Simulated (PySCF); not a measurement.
# How long does CAM-B3LYP take for PbNH2?

PbNH2 has 4 atoms, and is taken here with a charge of +1 and with spin multiplicity 1. A run at the CAM-B3LYP level (50 basis functions) needed 1.2 s in PySCF, on 2 threads of an Arm Neoverse V1, building on an earlier run. Every run below took under ten seconds.

Neighbour distances: Pb–N 2.09 Å, N–H 1.02 Å. Single points with forces, run with PySCF 2.14.0. Settings: Pb def2-SVP with ECP60, N def2-SVP, H def2-SVP (50 functions); density fitting; started from an earlier run. Hardware for each run: 2 threads of an Arm Neoverse V1.

| Method | Energy (hartree) | HOMO–LUMO gap (eV) | Wall time |
| --- | --- | --- | --- |
| BLYP | −248.49758 | 2.27 | 1.1 s |
| BP86 | −248.68522 | 2.39 | 1.1 s |
| CAM-B3LYP | −248.46959 | 6.53 | 1.2 s |

No ratio to BLYP is drawn for CAM-B3LYP, because of a start from an earlier run.

Another geometry was used too. Neighbour distances: Pb–N 2.08 Å, N–H 1.02 Å. Single points with forces, run with PySCF 2.14.0. Settings: Pb def2-SVP with ECP60, N def2-SVP, H def2-SVP (50 functions); density fitting; started from an earlier run. Each run used 2 threads of an AMD EPYC 9R45 (Zen 5).

| Method | Energy (hartree) | HOMO–LUMO gap (eV) | Wall time |
| --- | --- | --- | --- |
| BLYP | −248.49726 | 2.31 | 1.0 s |
| r²SCAN | −248.58790 | 2.88 | 1.3 s |
| HF | −247.17210 | 10.15 | 0.40 s |

No ratio to BLYP is drawn for r²SCAN, because of a start from an earlier run.

The CAM-B3LYP run was launched with `OMP_NUM_THREADS=2 python run.py`.

Each time is the wall time of a single run on a shared host, where other jobs can slow it. Results belong to these settings; their convergence is not shown here.
